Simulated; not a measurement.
# Timings for C5H6N2S: HF and r²SCAN

C5H6N2S (SMILES C=CSc1cc[nH]n1) has 14 atoms, and is taken here as neutral and with spin multiplicity 1. A run at the r²SCAN-D4/def2-SVP level (146 basis functions) took 2.1 s, on 4 threads of an Arm Neoverse V1.

Neighbour distances include: C–S 1.75 to 1.76 Å, N–N 1.33 Å, C–N 1.32 to 1.35 Å, C–C 1.32 to 1.41 Å. Single points, run with an electronic-structure code. Each run used 4 threads of an Arm Neoverse V1.

| Method | Basis | Energy (hartree) | Wall time | Notes |
| --- | --- | --- | --- | --- |
| r²SCAN-D4 | def2-SVP (146 functions) | −701.24144 | 2.1 s | no search from other starts |
| HF | STO-3G (50 functions) | −691.09794 | 0.20 s |  |

No ratio is drawn from the two times, since the runs differ in settings.

The r²SCAN-D4/def2-SVP run was launched with `dft run input.yaml --threads 4 --pin off --max-ram 7830MiB --events-out events.jsonl --progress --plain --runs-dir runs`.

Times are wall-clock times, each measured once on a shared host, where other jobs can slow it. The program was a development build of December 2026, and later builds may differ in speed. Unless noted, its times include a search for a lower state from other starts. Results belong to these settings; their convergence is not shown here.
